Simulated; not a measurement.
# Timings for SiO2: PBE and r²SCAN

The system is a periodic cell of composition SiO2. A run at the r²SCAN level (24 atoms, 4×4×4 k mesh) needed 2.0 min, on 1 thread of an Intel Xeon Platinum 8259CL (Cascade Lake).

Cell: 24 atoms, space group I4_1/amd, edges of 10.213 Å, angles of 139.2°, 139.2° and 59.1°, 18.78 Å³ per atom. Single points with forces, stress, populations and field gradients, computed with an electronic-structure code. Settings: a 4×4×4 k mesh; no spin polarisation. Hardware for each run: 1 thread of an Intel Xeon Platinum 8259CL (Cascade Lake).

| Method | Basis | Gap (eV) | Pressure (GPa) | Largest force (eV/Å) | Wall time | Notes |
| --- | --- | --- | --- | --- | --- | --- |
| PBE | PAW, 420 eV | 5.73 | 3.4 | 0.344 | 44 s |  |
| r²SCAN | PAW, 500 eV | 6.47 | −0.1 | 0.041 | 2.0 min | also fields on a grid |

No cost ratio is given, since the runs differ in settings.

The r²SCAN run was launched with `dft run input.yaml --threads 1 --pin off --max-ram 3072MiB --backend cpu --events-out ev --progress --plain --runs-dir out`.

Times are wall-clock times, each measured once on a host shared with other jobs, which makes it rough. The program was a development build of December 2026, and later builds may differ in speed. Gaps are read on the k mesh, which can miss the band edges. Results belong to these settings; their convergence is not shown here.
